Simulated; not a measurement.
# The cost of calculations on Li5N2

Li5N2 has 7 atoms, and is taken here as neutral and with spin multiplicity 2. A run at the CCSD(T)/def2-TZVPP level (157 basis functions) took 97 s, on 4 threads of an Arm Neoverse V2, building on an earlier run. Every run below took under five minutes.

Neighbour distances: N–N 1.46 Å, Li–N 1.68 to 1.85 Å, Li–Li 2.93 to 2.95 Å. Single points, computed with an electronic-structure code. Settings: unrestricted; no search from other starts. Each run used 4 threads of an Arm Neoverse V2.

| Method | Basis | Energy (hartree) | Correlation energy (hartree) | Wall time | Notes |
| --- | --- | --- | --- | --- | --- |
| PBE-D4 | def2-TZVP (132 functions) | −146.95362 | – | 2.0 s | started from an earlier run |
| revPBE-D4 | def2-TZVP (132 functions) | −147.15204 | – | 1.8 s | started from an earlier run |
| B97M-V | def2-TZVP (132 functions) | −147.28454 | – | 8.5 s | started from an earlier run |
| r²SCAN-D4 | def2-TZVP (132 functions) | −147.09943 | – | 4.2 s | started from an earlier run |
| HF | 6-31G (63 functions) | −146.08943 | – | 0.50 s |  |
| HSE06-D4 | def2-TZVP (132 functions) | −146.94751 | – | 2.2 s | started from an earlier run |
| LC-ωPBE | def2-TZVP (132 functions) | −147.01117 | – | 3.8 s | started from an earlier run |
| ωB97M-V | def2-TZVP (132 functions) | −147.09994 | – | 23 s | started from an earlier run |
| B2PLYP | def2-TZVP (132 functions) | −147.07020 | – | 2.8 s | 2 frozen orbitals; started from an earlier run |
| MP2 | def2-TZVP (132 functions) | −146.82779 | −0.65453 | 1.2 s | 2 frozen orbitals; started from an earlier run |
| RPA@PBE | def2-TZVP (132 functions) | −147.21971 | −1.08722 | 3.1 s | 2 frozen orbitals; started from an earlier run |
| CCSD(T) | def2-TZVPP (157 functions) | −146.87936 | −0.70491 | 97 s | 2 frozen orbitals; started from an earlier run |

No ratio to PBE-D4/def2-TZVP is drawn for the higher levels, because of different settings or a start from an earlier run. The T1 diagnostic reaches 0.060, so coupled cluster is less dependable here than usual.

The CCSD(T)/def2-TZVPP run was launched with `dft run in.yaml --threads 4 --pin off --events-out ev --progress --plain --max-ram 3916MiB`.

Times are wall-clock times, each measured once on a host shared with other jobs, which makes it rough. The program was a development build of December 2026, and later builds may differ in speed. Results belong to these settings; their convergence is not shown here.
